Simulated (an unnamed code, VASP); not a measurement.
# The cost of calculations on CaAuH3

The system is a crystal of composition CaAuH3. A relaxation of cell and atoms at the r²SCAN+rVV10 level (5 atoms, 8×8×8 k mesh) took 55 min in VASP, with 1 MPI rank on an AMD EPYC (Zen 5).

Starting cell: 5 atoms, space group I-4m2, edges of 4.861 Å, angles of 131.8°, 131.8° and 70.6°, 12.52 Å³ per atom. Relaxation of cell and atoms, computed with VASP 6.6.1. Settings: plane waves to 550 eV with PAW (Au, Ca_sv, H); an 8×8×8 k mesh; no spin polarisation. r²SCAN+rVV10 took 55 min with 1 MPI rank on an AMD EPYC (Zen 5). Result: relaxed volume 12.75 Å³/atom, no gap.

The time of r²SCAN+rVV10 includes a first relaxation with PBE, which took 5.9 min.

Starting cell: 5 atoms, space group I-4m2, edges of 5.789 Å, angles of 138.9°, 138.9° and 59.5°, 16.60 Å³ per atom. Relaxation of cell and atoms, computed with the unnamed code. Settings: plane waves to 420 eV with PAW; an 8×8×8 k mesh; no spin polarisation; PBEsol. Result: relaxed volume 12.52 Å³/atom, no gap.

Each step of the r²SCAN+rVV10 run was launched with `mpirun -np 1 vasp_std > vasp.out`.

Times are wall-clock times, each measured once on a shared host, where other jobs can slow it. The unnamed code was a development build of December 2026. Results belong to these settings; their convergence is not shown here.
